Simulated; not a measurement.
How long does CCSD(T) take for C5H9NSi?

C5H9NSi (SMILES N#CC1CC([SiH3])C1) has 16 atoms, and is taken here as neutral and with spin multiplicity 1. A run at the CCSD(T)/def2-SVP level (147 basis functions) took 87 s, on 2 threads of an Intel Xeon at 2.5 GHz (Skylake/Cascade Lake). Every run below took under five minutes.

Neighbour distances include: Si–C 1.89 Å, C–N 1.16 Å, C–C 1.45 to 1.55 Å, Si–H 1.50 Å. Single points, run with an electronic-structure code. Each run used 2 threads of an Intel Xeon at 2.5 GHz (Skylake/Cascade Lake).

Method   Basis                       Energy (hartree)  Correlation energy (hartree)  Wall time  Notes
MP2      def2-TZVPP (354 functions)  −539.15930        −1.13576                      42 s       11 frozen orbitals
CCSD(T)  def2-SVP (147 functions)    −538.68185        −1.03629                      87 s       11 frozen orbitals

No ratio is drawn from the two times, since the runs differ in settings.

Another geometry was used too. Neighbour distances include: Si–C 1.90 Å, C–N 1.14 Å, C–C 1.43 to 1.54 Å, Si–H 1.46 Å. Single point, computed with an electronic-structure code. Settings: def2-SVP (147 functions); no search from other starts. r²SCAN-D4 took 6.9 s on 2 threads of an Intel Xeon at 2.5 GHz (Skylake/Cascade Lake). Result: energy −539.68315 hartree, HOMO–LUMO gap 7.31 eV.

The CCSD(T)/def2-SVP run was launched with:
    dft run input.yaml --threads 2 --pin off --max-ram 5220MiB --events-out events.jsonl --progress --plain --runs-dir runs

Times are wall-clock times, each measured once on a host shared with other jobs, which makes it rough. The program was a development build of December 2026, and later builds may differ in speed. Unless noted, its times include a search for a lower state from other starts. The results hold for the settings shown, and need not be converged.
